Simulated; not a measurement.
# What r²SCAN and CCSD(T) cost for C5H5F3S

C5H5F3S (SMILES FC(F)(F)C1=CSCC1) has 14 atoms, and is taken here as neutral and with spin multiplicity 1. A run at the CCSD(T)/def2-SVP level (155 basis functions) took 65 s, on 4 threads of an Arm Neoverse V1. Every run below took under five minutes.

Neighbour distances: C–S 1.74 to 1.84 Å, C–F 1.33 to 1.34 Å, C–C 1.34 to 1.53 Å, C–H 1.09 to 1.11 Å. Single points, run with an electronic-structure code. Hardware for each run: 4 threads of an Arm Neoverse V1.
- MP2 (def2-TZVPP, 360 functions; 13 frozen orbitals): 15 s; energy −890.02914 hartree, correlation energy −1.71898 hartree
- CCSD(T) (def2-SVP, 155 functions; 13 frozen orbitals): 65 s; energy −889.02040 hartree, correlation energy −1.43729 hartree

No ratio is drawn from the two times, since the runs differ in settings.

Another geometry was used too. Neighbour distances: C–S 1.73 to 1.84 Å, C–F 1.34 to 1.35 Å, C–C 1.33 to 1.53 Å, C–H 1.07 to 1.09 Å. Single point, computed with an electronic-structure code. Settings: def2-SVP (155 functions); no search from other starts. r²SCAN-D4 took 2.6 s on 4 threads of an Arm Neoverse V1. Result: energy −890.50238 hartree.

The CCSD(T)/def2-SVP run was launched with `dft run input.yaml --threads 4 --pin off --max-ram 7830MiB --events-out events.jsonl --progress --plain --runs-dir runs`.

Times are wall-clock times, each measured once on a shared host, where other jobs can slow it. The times of the program are those of a development build of December 2026. Unless noted, its times include a search for a lower state from other starts. The results hold for the settings shown, and need not be converged.
